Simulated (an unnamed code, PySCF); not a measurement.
# Timings for C7H7N: r²SCAN, CCSD(T) and more

C7H7N (SMILES C=CC=CC(=C)C#N) has 15 atoms, and is taken here as neutral and with spin multiplicity 1. A run at the CCSD(T)/def2-SVP level (147 basis functions) took 84 s in the unnamed code, on 2 threads of an Arm Neoverse V1.

Neighbour distances: C–N 1.17 Å, C–C 1.35 to 1.46 Å, C–H 1.10 to 1.11 Å. Single points, run with the unnamed code. Hardware for each run: 2 threads of an Arm Neoverse V1.
- MP2 (def2-TZVPP, 346 functions; 8 frozen orbitals): 24 s; energy −324.94651 hartree, correlation energy −1.29526 hartree
- CCSD(T) (def2-SVP, 147 functions; 8 frozen orbitals): 84 s; energy −324.46772 hartree, correlation energy −1.17694 hartree

No cost ratio is given, since the runs differ in settings.

Another geometry was used too. Neighbour distances: C–N 1.15 Å, C–C 1.33 to 1.45 Å, C–H 1.08 Å. NMR calculation, computed with PySCF 2.14.0 (with in-house routines). Settings: pcSseg-1 (171 functions); density fitting; B3LYP. Result: mean C shielding 46.7 ppm, mean H shielding 25.67 ppm, HOMO–LUMO gap 4.33 eV.

Neighbour distances: C–N 1.15 Å, C–C 1.33 to 1.45 Å, C–H 1.08 Å. Single point, computed with the unnamed code. Settings: def2-SVP (147 functions); no search from other starts. r²SCAN-D4 took 3.9 s on 2 threads of an Arm Neoverse V1. Result: energy −325.19121 hartree, HOMO–LUMO gap 3.21 eV.

The CCSD(T)/def2-SVP run was launched with `dft run input.yaml --threads 2 --pin off --max-ram 5220MiB --events-out events.jsonl --progress --plain --runs-dir runs`.

Each time is the wall time of a single run on a host shared with other jobs, which makes it rough. The times of the unnamed code are those of a development build of December 2026. Unless noted, its times include a search for a lower state from other starts. Results belong to these settings; their convergence is not shown here.
